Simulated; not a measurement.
# How long does PBE0 take for AlNHOCl?

AlNHOCl (SMILES [Cl][Al]1[NH][O]1) has 5 atoms, and is taken here as neutral and with spin multiplicity 3, which need not be its ground state. A run at the PBE0/def2-TZVPD level (175 basis functions) needed 16 s, on 1 thread of an Arm Neoverse V2.

Neighbour distances include: Al–Cl 2.06 Å, Al–O 1.70 Å, Al–N 1.78 Å, N–O 1.60 Å. Single point, computed with an electronic-structure code. Settings: def2-TZVPD (175 functions); unrestricted. PBE0 took 16 s on 1 thread of an Arm Neoverse V2. Result: energy −832.77357 hartree.

Another geometry was used too. Neighbour distances include: Al–Cl 2.00 Å, Al–O 1.67 Å, Al–N 1.75 Å, N–O 1.58 Å. Single point, computed with an electronic-structure code. Settings: def2-SVP (69 functions); unrestricted; no search from other starts. r²SCAN-D4 took 3.6 s on 1 thread of an Arm Neoverse V2. Result: energy −832.65815 hartree.

The PBE0/def2-TZVPD run was launched with `dft run input.yaml --threads 1 --pin off --max-ram 2610MiB --events-out events.jsonl --progress --plain --runs-dir runs`.

Each time is the wall time of a single run on a host shared with other jobs, which makes it rough. The program was a development build of December 2026, and later builds may differ in speed. Unless noted, its times include a search for a lower state from other starts. Results belong to these settings; their convergence is not shown here.
